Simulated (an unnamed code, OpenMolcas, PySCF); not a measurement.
How long does CCSD(T) take for C3H3F?

C3H3F (SMILES FC1C=C1) has 7 atoms, and is taken here as neutral and with spin multiplicity 1. A run at the CCSD(T)/def2-TZVPP level (166 basis functions) needed 31 s in the unnamed code, on 2 threads of an Arm Neoverse V1.

Neighbour distances: C–F 1.39 Å, C–C 1.30 to 1.46 Å, C–H 1.08 to 1.09 Å. Single points, run with the unnamed code. Each one ran with 2 threads of an Arm Neoverse V1.

Method     Basis                       Energy (hartree)  Correlation energy (hartree)  HOMO–LUMO gap (eV)  Wall time  Notes
LDA        def2-TZVPP (166 functions)  −214.24388        –                             5.35                0.90 s
PBE-D4     def2-TZVPP (166 functions)  −215.71446        –                             –                   1.4 s
B97M-V     def2-TZVPP (166 functions)  −215.92458        –                             6.26                6.5 s
r²SCAN-D4  def2-TZVPP (166 functions)  −215.84430        –                             –                   3.0 s
B3LYP-D4   def2-TZVPP (166 functions)  −215.96484        –                             –                   1.9 s
PBE0-D4    def2-TZVPP (166 functions)  −215.72263        –                             8.07                1.8 s
ωB97M-V    def2-TZVPP (166 functions)  −215.88229        –                             –                   6.0 s
PBE-QIDH   def2-TZVPP (166 functions)  −215.68477        –                             –                   3.1 s      4 frozen orbitals
MP2        def2-QZVPP (318 functions)  −215.56170        −0.77634                      –                   11 s       4 frozen orbitals
RPA@PBE    def2-TZVPP (166 functions)  −215.86673        −1.12996                      –                   3.1 s      4 frozen orbitals
CCSD(T)    def2-TZVPP (166 functions)  −215.54536        −0.76944                      –                   31 s       4 frozen orbitals

On like hardware and at like settings, PBE-QIDH/def2-TZVPP took about 2.2 times as long as PBE-D4/def2-TZVPP, RPA@PBE/def2-TZVPP about 2.2 times and CCSD(T)/def2-TZVPP about 22 times. No ratio to PBE-D4/def2-TZVPP is drawn for MP2/def2-QZVPP, since the runs differ in settings.

Another geometry was used too. Neighbour distances: C–F 1.37 Å, C–C 1.31 to 1.47 Å, C–H 1.09 to 1.10 Å. NMR calculations, computed with PySCF 2.14.0 (with in-house routines). Settings: pcSseg-2 (186 functions); density fitting. Each run used 1 thread of an Arm Neoverse N1.

Method  Mean C shielding (ppm)  Mean H shielding (ppm)  HOMO–LUMO gap (eV)
PBE     67.4                    24.31                   5.40
B3LYP   68.0                    24.53                   7.49

Another geometry was used too. Neighbour distances: C–F 1.39 Å, C–C 1.31 to 1.48 Å, C–H 1.06 to 1.08 Å. Single points, computed with OpenMolcas 26.06. Hardware for each run: 1 thread of an Arm Neoverse V1.

Method  Basis                      Energy (hartree)  Correlation energy (hartree)  HOMO–LUMO gap (eV)  Dipole (D)  Notes
HF      def2-SVP (71 functions)    −214.51913        –                             15.03               2.46        also forces
PBE0    def2-SVP (71 functions)    −215.46868        –                             7.99                2.10        also forces
B2PLYP  6-311G** (90 functions)    −215.72916        –                             –                   –           4 frozen orbitals
MP2     def2-SVPD (107 functions)  −215.13184        −0.59987                      –                   –           4 frozen orbitals

The CCSD(T)/def2-TZVPP run was launched with:
    dft run in.yaml --threads 2 --pin off --events-out ev --progress --plain --max-ram 4352MiB

Each time is the wall time of a single run on a host shared with other jobs, which makes it rough. The times of the unnamed code are those of a development build of December 2026. Unless noted, its times include a search for a lower state from other starts. The results hold for the settings shown, and need not be converged.
